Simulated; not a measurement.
The cost of calculations on GaSi2H2OCl

GaSi2H2OCl has 7 atoms, and is taken here as neutral and with spin multiplicity 1. A run at the CCSD(T)/def2-SVP level (110 basis functions) finished in 6.9 s, on 2 threads of an Intel Xeon 6975P-C (Granite Rapids). Every run below took under ten seconds.

Neighbour distances include: Ga–O 1.85 Å, Si–Cl 2.07 Å, Si–Si 2.24 Å, Si–O 1.62 Å. Single points, run with an electronic-structure code. Each run used 2 threads of an Intel Xeon 6975P-C (Granite Rapids).

Method   Basis                       Energy (hartree)  Correlation energy (hartree)  HOMO–LUMO gap (eV)  Dipole (D)  Wall time  Notes
PBE0     def2-TZVPD (244 functions)  −3039.89335       –                             3.84                4.21        8.7 s      also forces
MP2      def2-TZVPP (233 functions)  −3037.64076       −0.84977                      –                   –           7.2 s      25 frozen orbitals
CCSD(T)  def2-SVP (110 functions)    −3036.82518       −0.74709                      –                   –           6.9 s      25 frozen orbitals

No ratio to PBE0/def2-TZVPD is drawn for MP2/def2-TZVPP or CCSD(T)/def2-SVP, since the runs differ in settings.

Another geometry was used too. Neighbour distances include: Ga–O 1.91 Å, Si–Cl 2.04 Å, Si–Si 2.29 Å, Si–O 1.58 Å. Single point, run with an electronic-structure code. Settings: def2-SVP (110 functions); no search from other starts. r²SCAN-D4 took 1.4 s on 2 threads of an Intel Xeon 6975P-C (Granite Rapids). Result: energy −3039.78352 hartree, HOMO–LUMO gap 2.51 eV.

The CCSD(T)/def2-SVP run was launched with:
    dft run input.yaml --threads 2 --pin off --max-ram 4350MiB --events-out events.jsonl --progress --plain --runs-dir runs

Times are wall-clock times, each measured once on a host shared with other jobs, which makes it rough. The program was a development build of December 2026, and later builds may differ in speed. Unless noted, its times include a search for a lower state from other starts. Results belong to these settings; their convergence is not shown here.
